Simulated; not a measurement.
# C2H4BSi: results and run times by method

C2H4BSi has 8 atoms, and is taken here with a charge of −1 and with spin multiplicity 1. A run at the CCSD(T)/def2-TZVPPD level (227 basis functions) needed 95 s, on 2 threads of an Intel Xeon 6975P-C (Granite Rapids). Every run below took under five minutes.

Neighbour distances include: Si–C 2.01 to 2.04 Å, B–Si 2.15 Å, C–C 1.42 Å, B–C 1.37 Å. Single points, computed with an electronic-structure code. Settings: def2-TZVPPD (227 functions). Each one ran with 2 threads of an Intel Xeon 6975P-C (Granite Rapids).

| Method | Energy (hartree) | Correlation energy (hartree) | HOMO–LUMO gap (eV) | Wall time | Notes |
| --- | --- | --- | --- | --- | --- |
| PBE-D4 | −392.67152 | – | – | 1.6 s |  |
| r²SCAN-D4 | −392.86722 | – | – | 2.7 s |  |
| B3LYP-D4 | −392.99596 | – | – | 2.2 s |  |
| PBE0-D4 | −392.70765 | – | 4.02 | 1.9 s |  |
| ωB97M-V | −392.88555 | – | – | 6.5 s |  |
| CCSD(T) | −392.26433 | −0.63194 | – | 95 s | 8 frozen orbitals |

At the same numerical settings on the same kind of machine, r²SCAN-D4 took about 1.7 times as long as PBE-D4, ωB97M-V about 4.1 times and CCSD(T) about 59 times.

The CCSD(T) run was launched with `dft run in.yaml --threads 2 --pin off --events-out ev --progress --plain --max-ram 4352MiB`.

Times are wall-clock times, each measured once on a host shared with other jobs, which makes it rough. The times of the program are those of a development build of December 2026. Unless noted, its times include a search for a lower state from other starts. The results hold for the settings shown, and need not be converged.
